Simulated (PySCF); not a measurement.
# C8H8 at 2 levels of theory: results, times and hardware

C8H8 (SMILES Cc1ccc2c(c1)C2) has 16 atoms, and is taken here as neutral and with spin multiplicity 1. An NMR calculation at the PBE0/pcSseg-1 level (176 basis functions) needed 33 s in PySCF, on 1 thread of an Arm Neoverse N1. Every run below took under a minute.

Neighbour distances: C–C 1.35 to 1.50 Å, C–H 1.08 to 1.09 Å. NMR calculation, run with PySCF 2.14.0 (with in-house routines). Settings: pcSseg-1 (176 functions); density fitting. PW91 took 53 s on 1 thread of an Arm Neoverse V1. Result: mean C shielding 79.0 ppm, mean H shielding 27.15 ppm, HOMO–LUMO gap 4.45 eV.

Another geometry was used too. Neighbour distances: C–C 1.36 to 1.55 Å, C–H 1.05 to 1.13 Å. The geometry need not be a minimum. NMR calculation, run with PySCF 2.14.0 (with in-house routines). Settings: pcSseg-1 (176 functions); density fitting. PBE0 took 33 s on 1 thread of an Arm Neoverse N1. Result: mean C shielding 79.5 ppm, mean H shielding 26.91 ppm, HOMO–LUMO gap 6.19 eV.

Each time is the wall time of a single run on a host shared with other jobs, which makes it rough. Results belong to these settings; their convergence is not shown here.
